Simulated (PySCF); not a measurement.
# Timings for OsNH4O: r²SCAN, ωB97X and more

OsNH4O has 7 atoms, and is taken here with a charge of −1 and with spin multiplicity 1. A run at the ωB97X level (80 basis functions) finished in 3.6 s in PySCF, on 2 threads of an Arm Neoverse V1, building on an earlier run. Every run below took under ten seconds.

Neighbour distances: Os–N 1.77 Å, N–O 1.20 Å, Os–H 1.59 to 1.71 Å. Single points with forces, run with PySCF 2.14.0. Settings: Os def2-SVP with ECP60, H def2-SVP, N def2-SVP, O def2-SVP (80 functions); density fitting; started from an earlier run. Hardware for each run: 2 threads of an Arm Neoverse V1.
- TPSS: 5.2 s; energy −222.99704 hartree, HOMO–LUMO gap 2.18 eV
- r²SCAN: 4.9 s; energy −222.94087 hartree, HOMO–LUMO gap 2.40 eV
- HF: 1.1 s; energy −221.23849 hartree, HOMO–LUMO gap 9.85 eV
- ωB97X: 3.6 s; energy −222.90256 hartree, HOMO–LUMO gap 8.14 eV

No ratio to TPSS is drawn for ωB97X, because of a start from an earlier run. The highest filled level lies above zero in at least one run, where the extra charge is then held only by the finite basis.

The ωB97X run was launched with `OMP_NUM_THREADS=2 python run.py`.

Each time is the wall time of a single run on a host shared with other jobs, which makes it rough. Results belong to these settings; their convergence is not shown here.
